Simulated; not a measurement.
# K4O2: results and run times by method

K4O2 has 6 atoms, and is taken here with a charge of +1 and with spin multiplicity 2. A run at the PBE0-D4/def2-TZVP level (194 basis functions) needed 23 s, on 4 threads of an AMD EPYC 7B13 (Zen 3), building on an earlier run.

Neighbour distances: K–K 3.25 to 4.47 Å, K–O 2.30 to 2.47 Å. Single points, computed with an electronic-structure code. Settings: def2-TZVP (194 functions); unrestricted; no search from other starts; started from an earlier run. Hardware for each run: 4 threads of an AMD EPYC 7B13 (Zen 3).

| Method | Energy (hartree) | Wall time |
| --- | --- | --- |
| PBE-D4 | −2549.09319 | 14 s |
| r²SCAN-D4 | −2549.89749 | 38 s |
| PBE0-D4 | −2549.25400 | 23 s |

No ratio to PBE-D4 is drawn for r²SCAN-D4 or PBE0-D4, because of a start from an earlier run.

The PBE0-D4 run was launched with `dft run in.yaml --threads 4 --pin off --events-out ev --progress --plain --max-ram 3916MiB`.

Each time is the wall time of a single run on a shared host, where other jobs can slow it. The times of the program are those of a development build of December 2026. Results belong to these settings; their convergence is not shown here.
